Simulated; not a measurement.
# Timings for C5H10F2O: r²SCAN, CCSD(T) and more

C5H10F2O (SMILES CC(C)(C)OC(F)F) has 18 atoms, and is taken here as neutral and with spin multiplicity 1. A run at the CCSD(T)/def2-SVP level (162 basis functions) needed 86 s, on 4 threads of an Arm Neoverse V1. Every run below took under five minutes.

Neighbour distances: C–F 1.34 to 1.36 Å, C–O 1.34 to 1.44 Å, C–C 1.52 to 1.53 Å, C–H 1.10 to 1.11 Å. Single points, run with an electronic-structure code. Each run used 4 threads of an Arm Neoverse V1.
- MP2 (def2-TZVPP, 388 functions; 8 frozen orbitals): 14 s; energy −470.70538 hartree, correlation energy −1.59769 hartree
- CCSD(T) (def2-SVP, 162 functions; 8 frozen orbitals): 86 s; energy −469.91736 hartree, correlation energy −1.36341 hartree

No cost ratio is given, since the runs differ in settings.

Another geometry was used too. Neighbour distances: C–F 1.35 to 1.37 Å, C–O 1.34 to 1.45 Å, C–C 1.53 Å, C–H 1.09 to 1.11 Å. Single point, computed with an electronic-structure code. Settings: def2-SVP (162 functions); no search from other starts. r²SCAN-D4 took 2.4 s on 4 threads of an Arm Neoverse V1. Result: energy −470.87671 hartree.

The CCSD(T)/def2-SVP run was launched with `dft run input.yaml --threads 4 --pin off --max-ram 7830MiB --events-out events.jsonl --progress --plain --runs-dir runs`.

Times are wall-clock times, each measured once on a shared host, where other jobs can slow it. The times of the program are those of a development build of December 2026. Unless noted, its times include a search for a lower state from other starts. The results hold for the settings shown, and need not be converged.
